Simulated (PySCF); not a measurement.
# The cost of calculations on C4H9FO

C4H9FO (SMILES COC(C)CF) has 15 atoms, and is taken here as neutral and with spin multiplicity 1. A TDDFT calculation at the PBE0/def2-SVPD level (198 basis functions) needed 23 s in PySCF, on 1 thread of an Arm Neoverse V2. Every run below took under five minutes.

Neighbour distances: C–F 1.38 Å, C–O 1.41 Å, C–C 1.53 to 1.54 Å, C–H 1.09 to 1.10 Å. TDDFT calculations with polarisability, computed with PySCF 2.14.0 (with in-house routines). Settings: density fitting.
- OPBE (def2-TZVP, 240 functions; 1 singlet and 2 triplets): 64 s on 1 thread of an Arm Neoverse V1; lowest singlet excitation 6.60 eV, HOMO–LUMO gap 6.55 eV
- PBE0 (def2-SVPD, 198 functions; 6 singlets and 2 triplets): 23 s on 1 thread of an Arm Neoverse V2; lowest singlet excitation 7.19 eV, HOMO–LUMO gap 8.34 eV

No cost ratio is given, since the runs differ in hardware and settings.

Times are wall-clock times, each measured once on a host shared with other jobs, which makes it rough. The results hold for the settings shown, and need not be converged.
